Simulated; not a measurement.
# Ge3Te7 at 5 levels of theory: results, times and hardware

Ge3Te7 has 10 atoms, and is taken here as neutral and with spin multiplicity 1. A run at the MP2/def2-SVP level (278 basis functions) finished in 68 s, on 4 threads of an Intel Xeon at 2.5 GHz, building on an earlier run. Every run below took under five minutes.

Neighbour distances: Te–Te 2.76 to 3.10 Å, Ge–Te 2.62 to 3.20 Å. Single points, run with an electronic-structure code. Settings: no search from other starts. Each run used 4 threads of an Intel Xeon at 2.5 GHz.
- PBE-D4 (def2-SVP, 278 functions; core potential; started from an earlier run; also forces): 25 s; energy −8105.78232 hartree, HOMO–LUMO gap 0.82 eV, dipole 1.28 D
- r²SCAN-D4 (def2-SVP, 278 functions; core potential; started from an earlier run): 42 s; energy −8107.41679 hartree, HOMO–LUMO gap 0.93 eV
- HF (STO-3G, 243 functions): 50 s; energy −51985.48856 hartree, HOMO–LUMO gap 6.08 eV
- PBE0-D4 (def2-SVP, 278 functions; core potential; started from an earlier run): 68 s; energy −8106.01757 hartree, HOMO–LUMO gap 1.95 eV
- MP2 (def2-SVP, 278 functions; 55 frozen orbitals; core potential; started from an earlier run): 68 s; energy −8096.00444 hartree, correlation energy −1.54275 hartree

No ratio to PBE-D4/def2-SVP is drawn for r²SCAN-D4/def2-SVP, PBE0-D4/def2-SVP or MP2/def2-SVP, since the runs differ in settings.

The MP2/def2-SVP run was launched with `dft run in.yaml --threads 4 --pin off --events-out ev --progress --plain --max-ram 9574MiB`.

Times are wall-clock times, each measured once on a host shared with other jobs, which makes it rough. The times of the program are those of a development build of December 2026. The results hold for the settings shown, and need not be converged.
